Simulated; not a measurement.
# How long does HSE06 take for AgHg32S32?

The system is a supercell of composition AgHg32S32 with a charge of +1 per cell. A run at the HSE06 level (65 atoms, 1×1×1 shifted k mesh) needed 34 s, on one NVIDIA GB200 GPU and 8 threads of an Arm Neoverse V2.

Cell: 65 atoms, edges of 11.754 Å, angles of 90°, 24.98 Å³ per atom. Single point with forces, populations and analysis of states, computed with an electronic-structure code. Settings: plane waves to 420 eV with PAW; a 1×1×1 shifted k mesh; no spin polarisation; symmetry off. HSE06 took 34 s on one NVIDIA GB200 GPU and 8 threads of an Arm Neoverse V2. Result: gap 1.68 eV, largest force 0.137 eV/Å.

Starting cell: 65 atoms, edges of 11.754 Å, angles of 90°, 24.98 Å³ per atom. Its atoms' positions may differ from those above. Relaxation of the atoms, computed with an electronic-structure code. Further output: populations. Settings: plane waves to 420 eV with PAW; a 1×1×1 shifted k mesh; no spin polarisation; symmetry off. PBEsol took 5.3 s on one NVIDIA GB200 GPU and 8 threads of an Arm Neoverse V2. Result: gap 0.86 eV.

The HSE06 run was launched with `dft run in.yaml --threads 8 --pin off --max-ram 118750MiB --runs-dir r --events-out ev --progress --plain --backend cuda --devices 0, --max-vram 170GiB`.

Each time is the wall time of a single run on a shared host, where other jobs can slow it. Other jobs may have used the GPU too. The program was a development build of December 2026, and later builds may differ in speed. Gaps lie between the cell's highest filled and lowest empty level on the k mesh. Results belong to these settings; their convergence is not shown here.
